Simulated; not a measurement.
Timings for CH2Ge2: HF and r²SCAN

CH2Ge2 has 5 atoms, and is taken here as neutral and with spin multiplicity 1. A run at the r²SCAN-D4/def2-SVP level (88 basis functions) took 1.6 s, on 2 threads of an Arm Neoverse V1.

Neighbour distances: Ge–Ge 2.78 Å, Ge–C 1.86 Å, C–H 1.08 Å. No bond of normal length joins CHGe2 and H, which come within 1.89 Å. Single points, run with an electronic-structure code. Each one ran with 2 threads of an Arm Neoverse V1.

Method     Basis                    Energy (hartree)  Wall time  Notes
r²SCAN-D4  def2-SVP (88 functions)  −4192.68169       1.6 s      no search from other starts
HF         STO-3G (43 functions)    −4141.94316       0.22 s

No ratio is drawn from the two times, since the runs differ in settings.

The r²SCAN-D4/def2-SVP run was launched with:
    dft run input.yaml --threads 2 --pin off --max-ram 4350MiB --events-out events.jsonl --progress --plain --runs-dir runs

Times are wall-clock times, each measured once on a host shared with other jobs, which makes it rough. The program was a development build of December 2026, and later builds may differ in speed. Unless noted, its times include a search for a lower state from other starts. Results belong to these settings; their convergence is not shown here.
